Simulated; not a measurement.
# CH2STe: results and run times by method

CH2STe (SMILES C1S[Te]1) has 5 atoms, and is taken here as neutral and with spin multiplicity 1. A run at the CCSD(T)/def2-TZVPP level (151 basis functions) took 33 s, on 2 threads of an Arm Neoverse V2.

Neighbour distances: Te–S 2.39 Å, C–Te 2.15 Å, C–S 1.77 Å, C–H 1.08 Å. Single points, run with an electronic-structure code. Settings: def2-TZVPP (151 functions); core potential. Each one ran with 2 threads of an Arm Neoverse V2.
- PBE-D4: 1.6 s; energy −705.31947 hartree
- r²SCAN-D4: 4.1 s; energy −705.59400 hartree
- B3LYP-D4: 2.2 s; energy −705.65326 hartree
- PBE0-D4: 2.3 s; energy −705.36918 hartree, HOMO–LUMO gap 3.55 eV
- ωB97M-V: 7.0 s; energy −705.46982 hartree
- CCSD(T) (10 frozen orbitals): 33 s; energy −704.39960 hartree, correlation energy −0.83099 hartree

With matching settings and hardware, r²SCAN-D4 took about 2.6 times as long as PBE-D4, ωB97M-V about 4.5 times and CCSD(T) about 21 times.

The CCSD(T) run was launched with `dft run in.yaml --threads 2 --pin off --events-out ev --progress --plain --max-ram 4352MiB`.

Each time is the wall time of a single run on a host shared with other jobs, which makes it rough. The program was a development build of December 2026, and later builds may differ in speed. Unless noted, its times include a search for a lower state from other starts. Results belong to these settings; their convergence is not shown here.
